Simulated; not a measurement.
# Timings for C2H8BNS: PBE, CCSD(T) and more

C2H8BNS (SMILES CSB(C)N) has 13 atoms, and is taken here as neutral and with spin multiplicity 1. A run at the CCSD(T)/def2-TZVPP level (278 basis functions) took 2.8 min, on 4 threads of an Arm Neoverse V2. Every run below took under five minutes.

Neighbour distances include: C–S 1.81 Å, B–S 1.82 Å, B–N 1.40 Å, B–C 1.57 Å. Single points, run with an electronic-structure code. Each run used 4 threads of an Arm Neoverse V2.

| Method | Basis | Energy (hartree) | Correlation energy (hartree) | HOMO–LUMO gap (eV) | Dipole (D) | Wall time | Notes |
| --- | --- | --- | --- | --- | --- | --- | --- |
| PBE-D4 | def2-TZVPP (278 functions) | −558.59541 | – | 5.27 | 1.25 | 2.5 s | also forces |
| r²SCAN-D4 | def2-TZVPP (278 functions) | −558.86063 | – | 5.95 | 1.32 | 4.7 s | also forces |
| PBE0-D4 | def2-TZVPP (278 functions) | −558.65415 | – | 7.37 | – | 2.9 s |  |
| ωB97M-V | def2-TZVPP (278 functions) | −558.87645 | – | 10.81 | 1.31 | 11 s | also forces |
| ωB97X-V | def2-TZVPP (278 functions) | −558.87830 | – | 11.44 | – | 7.5 s |  |
| B2PLYP | def2-TZVPP (278 functions) | −558.70776 | – | – | – | 5.5 s | 9 frozen orbitals |
| MP2 | def2-QZVPP (538 functions) | −558.14526 | −0.90734 | – | – | 24 s | 9 frozen orbitals |
| CCSD(T) | def2-TZVPP (278 functions) | −558.15714 | −0.93812 | – | – | 2.8 min | 9 frozen orbitals |

With matching settings and hardware, r²SCAN-D4/def2-TZVPP took about 1.9 times as long as PBE-D4/def2-TZVPP, and ωB97M-V/def2-TZVPP about 4.4 times. No ratio to PBE-D4/def2-TZVPP is drawn for the other higher levels, since the runs differ in settings.

The CCSD(T)/def2-TZVPP run was launched with `dft run in.yaml --threads 4 --pin off --events-out ev --progress --plain --max-ram 10444MiB`.

Each time is the wall time of a single run on a host shared with other jobs, which makes it rough. The times of the program are those of a development build of December 2026. Unless noted, its times include a search for a lower state from other starts. The results hold for the settings shown, and need not be converged.
